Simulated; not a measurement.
# What HF and r²SCAN cost for C5H7NOSi

C5H7NOSi (SMILES NC1=CC(C=O)=C[SiH2]1) has 15 atoms, and is taken here as neutral and with spin multiplicity 1. A run at the r²SCAN-D4/def2-SVP level (151 basis functions) needed 4.5 s, on 2 threads of an Arm Neoverse V2. Every run below took under ten seconds.

Neighbour distances include: Si–C 1.88 to 1.91 Å, C–O 1.21 Å, C–N 1.37 Å, C–C 1.35 to 1.46 Å. Single points, run with an electronic-structure code. Each run used 2 threads of an Arm Neoverse V2.

| Method | Basis | Energy (hartree) | HOMO–LUMO gap (eV) | Wall time | Notes |
| --- | --- | --- | --- | --- | --- |
| r²SCAN-D4 | def2-SVP (151 functions) | −613.63316 | 2.12 | 4.5 s | no search from other starts |
| HF | STO-3G (51 functions) | −604.20276 | – | 0.36 s |  |

No ratio is drawn from the two times, since the runs differ in settings.

The r²SCAN-D4/def2-SVP run was launched with `dft run input.yaml --threads 2 --pin off --max-ram 5220MiB --events-out events.jsonl --progress --plain --runs-dir runs`.

Each time is the wall time of a single run on a shared host, where other jobs can slow it. The times of the program are those of a development build of December 2026. Unless noted, its times include a search for a lower state from other starts. Results belong to these settings; their convergence is not shown here.
